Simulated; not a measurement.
# V2H4O7: results and run times by method

V2H4O7 has 13 atoms, and is taken here as neutral and with spin multiplicity 1. A run at the RPA@PBE/def2-TZVP level (331 basis functions) needed 23 s, on 4 threads of an Intel Xeon Platinum 8175M (Skylake), building on an earlier run.

Neighbour distances include: V–V 2.71 Å, V–O 1.58 to 2.28 Å, O–O 1.41 Å, V–H 1.64 Å. Single points, computed with an electronic-structure code. Settings: def2-TZVP (331 functions); no search from other starts; started from an earlier run. Each one ran with 4 threads of an Intel Xeon Platinum 8175M (Skylake).

| Method | Energy (hartree) | Correlation energy (hartree) | HOMO–LUMO gap (eV) | Dipole (D) | Wall time | Notes |
| --- | --- | --- | --- | --- | --- | --- |
| PBE-D4 | −2416.51622 | – | 1.29 | 5.70 | 10 s | also forces |
| B97M-V | −2416.79690 | – | 1.60 | – | 23 s |  |
| r²SCAN-D4 | −2417.15597 | – | 1.51 | – | 13 s |  |
| HF | −2412.19263 | – | 11.70 | – | 15 s |  |
| PBE0-D4 | −2416.39668 | – | 3.56 | – | 17 s |  |
| r²SCAN0-D4 | −2416.88735 | – | 3.77 | – | 22 s |  |
| MP2 | −2415.09156 | −2.89891 | – | – | 1.8 min | 17 frozen orbitals |
| RPA@PBE | −2416.02639 | −4.08439 | – | – | 23 s | 17 frozen orbitals |

No ratio to PBE-D4 is drawn for the higher levels, since the runs differ in settings.

The RPA@PBE run was launched with `dft run in.yaml --threads 4 --pin off --events-out ev --progress --plain --max-ram 8704MiB`.

Times are wall-clock times, each measured once on a shared host, where other jobs can slow it. The times of the program are those of a development build of December 2026. Results belong to these settings; their convergence is not shown here.
